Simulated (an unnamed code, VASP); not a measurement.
# Tl2GeF4: PBEsol and r²SCAN

The system is a crystal of composition Tl2GeF4. A relaxation of cell and atoms at the r²SCAN+rVV10 level (7 atoms, 6×6×6 k mesh) finished in 4.9 min in the unnamed code, on 4 threads of an Arm Neoverse V1.

Starting cell: 7 atoms, space group I-4, edges of 7.298 Å, angles of 133°, 133° and 68.6°, 29.13 Å³ per atom. Relaxation of cell and atoms, computed with the unnamed code. Settings: plane waves to 500 eV with PAW; a 6×6×6 k mesh; no spin polarisation. r²SCAN+rVV10 took 4.9 min on 4 threads of an Arm Neoverse V1. Result: relaxed volume 28.14 Å³/atom, gap 2.43 eV.

The cell is the same as at the start above. Single point with forces and stress, run with VASP 6.6.1. Settings: plane waves to 600 eV with PAW (F, Ge_d, Tl_d); a 6×6×6 k mesh; no spin polarisation; PBEsol. Result: gap 2.29 eV, pressure −0.1 GPa, largest force 0.024 eV/Å.

The r²SCAN+rVV10 run was launched with `dft run input.yaml --threads 4 --pin off --max-ram 4608MiB --backend cpu --events-out ev --progress --plain --runs-dir out`.

Each time is the wall time of a single run on a host shared with other jobs, which makes it rough. The unnamed code was a development build of December 2026, and later builds may differ in speed. Gaps are read on the k mesh, which can miss the band edges. The results hold for the settings shown, and need not be converged.
